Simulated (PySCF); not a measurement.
# How long does PBE0 take for C7H9NOSi?

C7H9NOSi (SMILES C=Nc1ccc(O[SiH3])cc1) has 19 atoms, and is taken here as neutral and with spin multiplicity 1. An NMR calculation at the PBE0/pcSseg-1 level (222 basis functions) needed 23 s in PySCF, on 1 thread of an AMD EPYC 9R45 (Zen 5).

Neighbour distances include: Si–O 1.68 Å, C–O 1.35 Å, C–N 1.27 to 1.40 Å, C–C 1.39 to 1.40 Å. NMR calculations, run with PySCF 2.14.0 (with in-house routines). Settings: pcSseg-1 (222 functions); density fitting. Each run used 1 thread of an AMD EPYC 9R45 (Zen 5).
- PBE0 (continuum solvent, methanol): 23 s; mean C shielding 45.3 ppm, mean H shielding 24.60 ppm, HOMO–LUMO gap 5.27 eV
- ωB97X-D: 31 s; mean C shielding 45.4 ppm, mean H shielding 24.92 ppm, HOMO–LUMO gap 8.64 eV

No cost ratio is given, since the runs differ in settings.

Times are wall-clock times, each measured once on a host shared with other jobs, which makes it rough. Results belong to these settings; their convergence is not shown here.
